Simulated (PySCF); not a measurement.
C6H7ClF2 at 2 levels of theory: results, times and hardware

C6H7ClF2 (SMILES FC(F)C1CC=C(Cl)C1) has 16 atoms, and is taken here as neutral and with spin multiplicity 1. An NMR calculation at the PBE0/pcSseg-1 level (195 basis functions) finished in 28 s in PySCF, on 1 thread of an Arm Neoverse V1. Every run below took under a minute.

Neighbour distances: C–Cl 1.71 Å, C–F 1.36 Å, C–C 1.32 to 1.54 Å, C–H 1.07 to 1.10 Å. NMR calculations, run with PySCF 2.14.0 (with in-house routines). Settings: density fitting. Each one ran with 1 thread of an Arm Neoverse V1.

Method     Basis                     Mean C shielding (ppm)  Mean H shielding (ppm)  HOMO–LUMO gap (eV)  Wall time  Notes
CAM-B3LYP  6-31G (99 functions)      116.9                   29.57                   9.94                16 s
PBE0       pcSseg-1 (195 functions)  99.5                    28.18                   7.21                28 s       also field gradients

No ratio is drawn from the two times, since the runs differ in settings.

Each time is the wall time of a single run on a shared host, where other jobs can slow it. The results hold for the settings shown, and need not be converged.
